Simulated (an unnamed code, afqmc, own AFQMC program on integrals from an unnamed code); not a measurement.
# The cost of calculations on AlSiH

AlSiH has 3 atoms, and is taken here with a charge of +1 and with spin multiplicity 4, which need not be its ground state. A run at the CCSD(T)/def2-QZVPP level (170 basis functions) needed 64 s in the unnamed code, on 4 threads of an Arm Neoverse V1.

Neighbour distances: Al–Si 2.39 Å, Si–H 1.60 Å. Single points, run with the unnamed code.

| Method | Basis | Energy (hartree) | Correlation energy (hartree) | Wall time | Hardware | Notes |
| --- | --- | --- | --- | --- | --- | --- |
| PBE | cc-pVDZ (41 functions) | −531.79594 | – | 1.9 s | 1 thread, AMD EPYC 7B13 (Zen 3) | unrestricted |
| r²SCAN | cc-pVDZ (41 functions) | −532.02730 | – | 4.2 s | 1 thread, AMD EPYC 7R13 (Zen 3) | unrestricted |
| HF | cc-pVDZ (41 functions) | −531.04746 | – | 0.69 s | 1 thread, AMD EPYC 7B13 (Zen 3) | unrestricted |
| B3LYP | cc-pVDZ (41 functions) | −532.11250 | – | 3.5 s | 1 thread, AMD EPYC 7B13 (Zen 3) | unrestricted |
| r²SCAN0 | cc-pVDZ (41 functions) | −532.01840 | – | 3.4 s | 1 thread, AMD EPYC 7B13 (Zen 3) | unrestricted |
| ωB97X-V | cc-pVDZ (41 functions) | −531.97007 | – | 7.0 s | 1 thread, AMD EPYC 7B13 (Zen 3) | unrestricted |
| B2PLYP | cc-pVDZ (41 functions) | −531.82978 | – | 1.6 s | 1 thread, AMD EPYC 7B13 (Zen 3) | 10 frozen orbitals; unrestricted |
| RPA@PBE | cc-pVDZ (41 functions) | −531.24925 | −0.22724 | 2.6 s | 1 thread, AMD EPYC 7B13 (Zen 3) | 10 frozen orbitals; unrestricted |
| FIC-NEVPT4(SD)(7,6) | STO-3G (19 functions) | −524.94044 | – | 0.69 s | 1 thread, AMD EPYC 7B13 (Zen 3) | frozen core; restricted open-shell |
| CCSD(T) | cc-pVDZ (41 functions) | −531.16966 | −0.12224 | 5.5 s | 1 thread, AMD EPYC 7B13 (Zen 3) | 10 frozen orbitals; unrestricted; also forces |
| CCSD(T) | def2-QZVPP (170 functions) | −531.22412 | −0.14963 | 64 s | 4 threads, Arm Neoverse V1 | 10 frozen orbitals; unrestricted |
| CCSDT(Q) | cc-pVDZ (41 functions) | −531.17162 | −0.12420 | 13 s | 1 thread, AMD EPYC 7B13 (Zen 3) | 10 frozen orbitals; unrestricted |
| CCSDTQ | cc-pVDZ (41 functions) | −531.17159 | −0.12417 | 19 s | 1 × NVIDIA H100 + 1 thread, AMD EPYC 7R13 (Zen 3) | 10 frozen orbitals; unrestricted |
| full CI | cc-pVDZ (41 functions) | −531.17158 | – | 42 s | 1 × NVIDIA H100 + 1 thread, AMD EPYC 7R13 (Zen 3) | 10 frozen orbitals; restricted open-shell |

No ratio to PBE/cc-pVDZ is drawn for the higher levels, because of different hardware or settings or searches for a lower state. CCSDTQ/cc-pVDZ lies 1.93 millihartree below CCSD(T)/cc-pVDZ. The T1 diagnostic reaches 0.085, so coupled cluster is less dependable here than usual.

The geometry is the same as above. Single point, run with afqmc (an in-house AFQMC program). Settings: cc-pVDZ (41 functions); unrestricted; 7 correlated electrons; integrals made beforehand. AFQMC/HF (phaseless, with the HF trial state; statistical error 0.60 millihartree) result: energy −531.16638 hartree.

The CCSD(T)/def2-QZVPP run was launched with `dft run in.yaml --threads 4 --pin off --events-out ev --progress --plain --max-ram 9574MiB`.

Times are wall-clock times, each measured once on a shared host, where other jobs can slow it. Other jobs may have used the GPU too. The times of the unnamed code are those of a development build of December 2026. Unless noted, its times include a search for a lower state from other starts. Results belong to these settings; their convergence is not shown here.
